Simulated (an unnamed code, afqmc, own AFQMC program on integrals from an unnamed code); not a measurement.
# AlH: results and run times by method

AlH has 2 atoms, and is taken here with a charge of +1 and with spin multiplicity 4, which need not be its ground state. A run at the full CI/cc-pVQZ level (89 basis functions) took 14 s in the unnamed code, on 1 thread of an Intel Xeon at 2.5 GHz.

Neighbour distances: Al–H 1.60 Å. Single points, run with the unnamed code.

| Method | Basis | Energy (hartree) | Correlation energy (hartree) | Wall time | Hardware | Notes |
| --- | --- | --- | --- | --- | --- | --- |
| PBE | cc-pVQZ (89 functions) | −242.31829 | – | 4.7 s | 1 thread, Intel Xeon at 2.5 GHz | unrestricted |
| r²SCAN | cc-pVQZ (89 functions) | −242.43730 | – | 4.9 s | 1 thread, Intel Xeon at 2.5 GHz | unrestricted; also forces |
| HF | cc-pVQZ (89 functions) | −242.01272 | – | 1.2 s | 1 thread, Intel Xeon at 2.5 GHz | unrestricted |
| B3LYP | cc-pVQZ (89 functions) | −242.47250 | – | 6.5 s | 1 thread, Intel Xeon at 2.5 GHz | unrestricted |
| BHLYP | cc-pVQZ (89 functions) | −242.45708 | – | 2.5 s | 1 thread, Intel Xeon at 2.5 GHz | unrestricted |
| CAM-B3LYP | cc-pVQZ (89 functions) | −242.45028 | – | 5.0 s | 1 thread, Intel Xeon at 2.5 GHz | unrestricted |
| B2PLYP | cc-pVQZ (89 functions) | −242.33794 | – | 3.4 s | 1 thread, Intel Xeon at 2.5 GHz | 5 frozen orbitals; unrestricted |
| MP2 | def2-SVPD (32 functions) | −241.93406 | −0.01292 | 0.42 s | 1 thread, Intel Xeon at 2.5 GHz | no frozen orbitals; unrestricted; no search from other starts |
| RPA@PBE | cc-pVQZ (89 functions) | −242.07829 | −0.07464 | 3.9 s | 1 thread, Intel Xeon at 2.5 GHz | 5 frozen orbitals; unrestricted |
| MRCISD+Q(3,7) | def2-SVPD (32 functions) | −241.92954 | – | 4.2 s | 1 thread, Intel Xeon at 2.5 GHz | frozen core; restricted open-shell |
| CCSD(T) | cc-pVQZ (89 functions) | −242.02316 | −0.01042 | 21 s | 1 thread, Intel Xeon at 2.5 GHz | 5 frozen orbitals; unrestricted; also forces |
| CCSD(T) | def2-QZVPP (100 functions) | −242.02399 | −0.01050 | 4.1 s | 1 × NVIDIA H100 + 1 thread, AMD EPYC 7R13 (Zen 3) | 5 frozen orbitals; unrestricted |
| CCSDT | cc-pVQZ (89 functions) | −242.02318 | −0.01045 | 44 s | 1 thread, Intel Xeon at 2.5 GHz | 5 frozen orbitals; unrestricted |
| full CI | cc-pVQZ (89 functions) | −242.02311 | – | 14 s | 1 thread, Intel Xeon at 2.5 GHz | 5 frozen orbitals; restricted open-shell |

No ratio to PBE/cc-pVQZ is drawn for the higher levels, because of different hardware or settings or searches for a lower state.

The geometry is the same as above. Single point, computed with afqmc (an in-house AFQMC program). Settings: cc-pVTZ (48 functions); unrestricted; 3 correlated electrons; integrals made beforehand. AFQMC/CISD (phaseless, with the CISD trial state; statistical error 0.00 millihartree) result: energy −242.01938 hartree.

The full CI/cc-pVQZ run was launched with `dft run in.yaml --threads 1 --pin off --events-out ev --progress --plain --max-ram 2393MiB`.

Each time is the wall time of a single run on a shared host, where other jobs can slow it. Other jobs may have used the GPU too. The unnamed code was a development build of December 2026, and later builds may differ in speed. Unless noted, its times include a search for a lower state from other starts. Results belong to these settings; their convergence is not shown here.
